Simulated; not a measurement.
# What HF and r²SCAN cost for C5H7FSi

C5H7FSi (SMILES FC1C=CC=C1[SiH3]) has 14 atoms, and is taken here as neutral and with spin multiplicity 1. A run at the r²SCAN-D4/def2-SVP level (137 basis functions) needed 7.2 s, on 2 threads of an AMD EPYC (Zen 3). Every run below took under ten seconds.

Neighbour distances include: Si–C 1.87 Å, C–F 1.37 Å, C–C 1.34 to 1.51 Å, Si–H 1.46 to 1.47 Å. Single points, computed with an electronic-structure code. Each one ran with 2 threads of an AMD EPYC (Zen 3).
- r²SCAN-D4 (def2-SVP, 137 functions; no search from other starts): 7.2 s; energy −583.52518 hartree, HOMO–LUMO gap 3.56 eV
- HF (STO-3G, 46 functions): 0.92 s; energy −574.68619 hartree

No ratio is drawn from the two times, since the runs differ in settings.

The r²SCAN-D4/def2-SVP run was launched with `dft run input.yaml --threads 2 --pin off --max-ram 5220MiB --events-out events.jsonl --progress --plain --runs-dir runs`.

Times are wall-clock times, each measured once on a host shared with other jobs, which makes it rough. The program was a development build of December 2026, and later builds may differ in speed. Unless noted, its times include a search for a lower state from other starts. Results belong to these settings; their convergence is not shown here.
